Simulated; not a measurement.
# How long does r²SCAN take for C5H8Cl?

C5H8Cl (SMILES C=C([CH+]C)CCl) has 14 atoms, and is taken here with a charge of +1 and with spin multiplicity 1. A run at the r²SCAN-D4/def2-SVP level (128 basis functions) finished in 2.5 s, on 2 threads of an Intel Xeon at 2.7 GHz. Every run below took under ten seconds.

Neighbour distances: C–Cl 1.80 Å, C–C 1.36 to 1.51 Å, C–H 1.08 to 1.10 Å. Single points, computed with an electronic-structure code. Each run used 2 threads of an Intel Xeon at 2.7 GHz.

| Method | Basis | Energy (hartree) | Wall time | Notes |
| --- | --- | --- | --- | --- |
| r²SCAN-D4 | def2-SVP (128 functions) | −654.77232 | 2.5 s | no search from other starts |
| HF | STO-3G (42 functions) | −645.97825 | 0.43 s |  |

No cost ratio is given, since the runs differ in settings.

The r²SCAN-D4/def2-SVP run was launched with `dft run input.yaml --threads 2 --pin off --max-ram 4350MiB --events-out events.jsonl --progress --plain --runs-dir runs`.

Each time is the wall time of a single run on a shared host, where other jobs can slow it. The program was a development build of December 2026, and later builds may differ in speed. Unless noted, its times include a search for a lower state from other starts. The results hold for the settings shown, and need not be converged.
